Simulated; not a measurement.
# C4H10Zn at 8 levels of theory: results, times and hardware

C4H10Zn has 15 atoms, and is taken here with a charge of +1 and with spin multiplicity 2. A run at the CCSD(T)/def2-TZVPP level (328 basis functions) needed 54 s, on one NVIDIA H100 GPU and 2 threads of an AMD EPYC 7R13 (Zen 3). Every run below took under a minute.

Neighbour distances: Zn–C 1.95 to 1.96 Å, C–C 1.52 to 1.53 Å, C–H 1.09 to 1.10 Å. Single points, run with an electronic-structure code. Settings: unrestricted. Hardware for each run: one NVIDIA H100 GPU and 2 threads of an AMD EPYC 7R13 (Zen 3).

| Method | Basis | Energy (hartree) | Correlation energy (hartree) | Wall time | Notes |
| --- | --- | --- | --- | --- | --- |
| PBE-D4 | def2-TZVPP (328 functions) | −1937.08831 | – | 10 s |  |
| r²SCAN-D4 | def2-TZVPP (328 functions) | −1937.46273 | – | 9.0 s |  |
| B3LYP-D4 | def2-TZVPP (328 functions) | −1937.64991 | – | 3.9 s |  |
| PBE0-D4 | def2-TZVPP (328 functions) | −1937.13034 | – | 5.5 s |  |
| ωB97M-V | def2-TZVPP (328 functions) | −1937.36298 | – | 14 s |  |
| B2PLYP | def2-TZVPP (328 functions) | −1937.13071 | – | 8.0 s | 13 frozen orbitals |
| MP2 | def2-QZVPP (628 functions) | −1936.15811 | −1.26483 | 13 s | 13 frozen orbitals |
| CCSD(T) | def2-TZVPP (328 functions) | −1936.08534 | −1.24127 | 54 s | 13 frozen orbitals |

No ratio to PBE-D4/def2-TZVPP is drawn for the higher levels, because of different settings or searches for a lower state.

The CCSD(T)/def2-TZVPP run was launched with `dft run in.yaml --threads 2 --pin off --events-out ev --progress --plain --max-ram 32768MiB --backend cuda --devices 0, --max-vram 18GiB`.

Times are wall-clock times, each measured once on a host shared with other jobs, which makes it rough. Other jobs may have used the GPU too. The times of the program are those of a development build of December 2026. Unless noted, its times include a search for a lower state from other starts. Results belong to these settings; their convergence is not shown here.
